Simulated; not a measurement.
# Si3HF: results and run times by method

Si3HF (SMILES F[Si]#[Si][SiH]) has 5 atoms, and is taken here as neutral and with spin multiplicity 1. A run at the r²SCAN-D4/def2-SVP level (73 basis functions) needed 1.9 s, on 1 thread of an Arm Neoverse V1.

Neighbour distances: Si–Si 2.22 to 2.23 Å, Si–F 1.70 Å, Si–H 1.53 Å. Single points, computed with an electronic-structure code. Each one ran with 1 thread of an Arm Neoverse V1.
- r²SCAN-D4 (def2-SVP, 73 functions; no search from other starts): 1.9 s; energy −968.34732 hartree
- HF (STO-3G, 33 functions): 0.22 s; energy −955.23234 hartree

No ratio is drawn from the two times, since the runs differ in settings.

The r²SCAN-D4/def2-SVP run was launched with `dft run input.yaml --threads 1 --pin off --max-ram 2610MiB --events-out events.jsonl --progress --plain --runs-dir runs`.

Each time is the wall time of a single run on a shared host, where other jobs can slow it. The times of the program are those of a development build of December 2026. Unless noted, its times include a search for a lower state from other starts. The results hold for the settings shown, and need not be converged.
